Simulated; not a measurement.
# Timings for InNOF2: HF and r²SCAN

InNOF2 (SMILES [N-]=[O+][In]([F])[F]) has 5 atoms, and is taken here as neutral and with spin multiplicity 1. A run at the r²SCAN-D4/def2-SVP level (82 basis functions) took 5.1 s, on 1 thread of an Intel Xeon at 2.5 GHz (Skylake/Cascade Lake). Every run below took under ten seconds.

Neighbour distances: In–F 2.07 to 2.09 Å, In–O 2.51 Å, N–O 1.13 Å. Single points, run with an electronic-structure code. Hardware for each run: 1 thread of an Intel Xeon at 2.5 GHz (Skylake/Cascade Lake).

| Method | Basis | Energy (hartree) | HOMO–LUMO gap (eV) | Wall time | Notes |
| --- | --- | --- | --- | --- | --- |
| r²SCAN-D4 | def2-SVP (82 functions) | −519.37913 | 0.52 | 5.1 s | no search from other starts; core potential |
| HF | STO-3G (47 functions) | −6006.32747 | – | 7.5 s |  |

No ratio is drawn from the two times, since the runs differ in settings. A busy host probably lengthened the run of HF/STO-3G.

The r²SCAN-D4/def2-SVP run was launched with `dft run input.yaml --threads 1 --pin off --max-ram 2610MiB --events-out events.jsonl --progress --plain --runs-dir runs`.

Times are wall-clock times, each measured once on a shared host, where other jobs can slow it. The program was a development build of December 2026, and later builds may differ in speed. Unless noted, its times include a search for a lower state from other starts. The results hold for the settings shown, and need not be converged.
